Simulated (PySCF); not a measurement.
# C2Cl4F2: results and run times by method

C2Cl4F2 (SMILES FC(Cl)(Cl)C(F)(Cl)Cl) has 8 atoms, and is taken here as neutral and with spin multiplicity 1. An NMR calculation at the PBE0/pcSseg-2 level (316 basis functions) finished in 75 s in PySCF, on 1 thread of an Intel Xeon Platinum 8259CL (Cascade Lake). Every run below took under five minutes.

Neighbour distances: C–Cl 1.75 to 1.76 Å, C–F 1.34 Å, C–C 1.56 Å. NMR calculations, run with PySCF 2.14.0 (with in-house routines). Settings: pcSseg-2 (316 functions); density fitting. Hardware for each run: 1 thread of an Intel Xeon Platinum 8259CL (Cascade Lake).

| Method | Mean C shielding (ppm) | HOMO–LUMO gap (eV) | Wall time | Notes |
| --- | --- | --- | --- | --- |
| KT3 | 43.5 | 6.03 | 92 s |  |
| B97-2 | 46.5 | 8.19 | 68 s |  |
| PBE0 | 46.3 | 8.54 | 75 s | also field gradients |
| ωB97X-D | 46.9 | 12.27 | 99 s |  |

At the same numerical settings on the same kind of machine, ωB97X-D took about 1.1 times as long as KT3. No ratio to KT3 is drawn for PBE0, since the runs differ in settings.

Each time is the wall time of a single run on a host shared with other jobs, which makes it rough. The results hold for the settings shown, and need not be converged.
